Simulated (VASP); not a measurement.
# K2MgZnF6: results and run times by method

The system is a periodic cell of composition K2MgZnF6. A run at the HSE06 level (40 atoms, 1×1×1 k mesh) finished in 11 min in VASP, with 1 MPI rank on an AMD EPYC 7R13 (Zen 3).

Cell: 40 atoms, edges of 8.046 Å, angles of 90°, 13.02 Å³ per atom. Single points with forces and stress, computed with VASP 6.6.1. Settings: plane waves to 520 eV with PAW (F, K_sv, Mg, Zn); no spin polarisation.

| Method | k mesh | Gap (eV) | Pressure (GPa) | Largest force (eV/Å) | Wall time | Hardware | Notes |
| --- | --- | --- | --- | --- | --- | --- | --- |
| PBEsol | 1×1×1 shifted | 5.65 | 0.0 | 0.083 | 12 min | 1 MPI rank, Intel Xeon Platinum 8175M (Skylake) | symmetry off |
| r²SCAN | 1×1×1 | 5.65 | −0.6 | 0.130 | 9.6 min | 1 MPI rank, Intel Xeon Platinum 8175M (Skylake) |  |
| HSE06 | 1×1×1 | 7.31 | 1.2 | 0.161 | 11 min | 1 MPI rank, AMD EPYC 7R13 (Zen 3) | PRECFOCK = Fast |

No ratio to PBEsol is drawn for r²SCAN or HSE06, since the runs differ in hardware or settings. The times of r²SCAN and HSE06 include a first step with PBE, which took 2.4 min and 2.2 min.

Each step of the HSE06 run was launched with `mpirun -np 1 vasp_gam > vasp.out`.

Times are wall-clock times, each measured once on a host shared with other jobs, which makes it rough. Gaps are read on the k mesh, which can miss the band edges. The 1×1×1 mesh is coarse, and a denser one would cost more. The results hold for the settings shown, and need not be converged.
